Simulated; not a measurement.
Timings for MgHTeBr: PBE, CCSD(T) and more

MgHTeBr has 4 atoms, and is taken here as neutral and with spin multiplicity 1. A run at the CCSD(T)/def2-TZVPP level (144 basis functions) took 31 s, on 2 threads of an Arm Neoverse V2. Every run below took under a minute.

Neighbour distances: Te–Br 2.71 Å, Mg–Br 2.60 Å, Te–H 1.66 Å. Single points, computed with an electronic-structure code. Settings: def2-TZVPP (144 functions); core potential. Each one ran with 2 threads of an Arm Neoverse V2.

Method     Energy (hartree)  Correlation energy (hartree)  HOMO–LUMO gap (eV)  Wall time  Notes
PBE-D4     −3042.36903       –                             –                   3.5 s
r²SCAN-D4  −3042.93632       –                             –                   8.0 s
B3LYP-D4   −3043.02483       –                             –                   3.4 s
PBE0-D4    −3042.48319       –                             2.30                3.5 s
ωB97M-V    −3042.67462       –                             –                   11 s
CCSD(T)    −3040.57661       −0.97438                      –                   31 s       14 frozen orbitals

On like hardware and at like settings, r²SCAN-D4 took about 2.3 times as long as PBE-D4, ωB97M-V about 3.1 times and CCSD(T) about 8.8 times.

The CCSD(T) run was launched with:
    dft run in.yaml --threads 2 --pin off --events-out ev --progress --plain --max-ram 4352MiB

Each time is the wall time of a single run on a shared host, where other jobs can slow it. The times of the program are those of a development build of December 2026. Unless noted, its times include a search for a lower state from other starts. The results hold for the settings shown, and need not be converged.
